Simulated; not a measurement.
# What HF and r²SCAN cost for SnSi2H4F

SnSi2H4F has 8 atoms, and is taken here with a charge of +1 and with spin multiplicity 1. A run at the r²SCAN-D4/def2-SVP level (96 basis functions) took 6.3 s, on 1 thread of an Arm Neoverse N1. Every run below took under ten seconds.

Neighbour distances: Sn–Si 2.70 Å, Sn–F 2.05 Å, Si–Si 2.44 Å, Si–H 1.47 to 1.56 Å. Single points, computed with an electronic-structure code. Hardware for each run: 1 thread of an Arm Neoverse N1.

| Method | Basis | Energy (hartree) | HOMO–LUMO gap (eV) | Wall time | Notes |
| --- | --- | --- | --- | --- | --- |
| r²SCAN-D4 | def2-SVP (96 functions) | −894.96602 | 2.29 | 6.3 s | no search from other starts; core potential |
| HF | STO-3G (54 functions) | −6634.64164 | – | 1.4 s |  |

No cost ratio is given, since the runs differ in settings.

The r²SCAN-D4/def2-SVP run was launched with `dft run input.yaml --threads 1 --pin off --max-ram 2610MiB --events-out events.jsonl --progress --plain --runs-dir runs`.

Times are wall-clock times, each measured once on a host shared with other jobs, which makes it rough. The times of the program are those of a development build of December 2026. Unless noted, its times include a search for a lower state from other starts. Results belong to these settings; their convergence is not shown here.
